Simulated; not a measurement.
# What PBEsol and HSE06 cost for Ca31O32

The system is a supercell of composition Ca31O32 with a charge of −1 per cell. A run at the HSE06 level (63 atoms, 1×1×1 shifted k mesh) took 37 s, on one NVIDIA GB200 GPU and 8 threads of an Arm Neoverse V2. Every run below took under a minute.

Cell: 63 atoms, edges of 9.535 Å, angles of 90°, 13.76 Å³ per atom. Single point with forces, populations and analysis of states, run with an electronic-structure code. Settings: plane waves to 420 eV with PAW; a 1×1×1 shifted k mesh; spin-polarised; symmetry off. HSE06 took 37 s on one NVIDIA GB200 GPU and 8 threads of an Arm Neoverse V2. Result: gap 0.31 eV, largest force 0.121 eV/Å, net moment 1.00 μB.

Starting cell: 63 atoms, edges of 9.535 Å, angles of 90°, 13.76 Å³ per atom. Its atoms' positions may differ from those above. Relaxation of the atoms, run with an electronic-structure code. Further output: populations. Settings: plane waves to 420 eV with PAW; a 1×1×1 shifted k mesh; spin-polarised; symmetry off. PBEsol took 4.0 s on one NVIDIA GB200 GPU and 8 threads of an Arm Neoverse V2. Result: no gap, net moment 1.00 μB.

The HSE06 run was launched with `dft run in.yaml --threads 8 --pin off --max-ram 118750MiB --runs-dir r --events-out ev --progress --plain --backend cuda --devices 0, --max-vram 170GiB`.

Each time is the wall time of a single run on a shared host, where other jobs can slow it. Other jobs may have used the GPU too. The times of the program are those of a development build of December 2026. With spin, its times can include a search for a lower state. Gaps lie between the cell's highest filled and lowest empty level on the k mesh. The 1×1×1 mesh is coarse, and a denser one would cost more. Results belong to these settings; their convergence is not shown here.
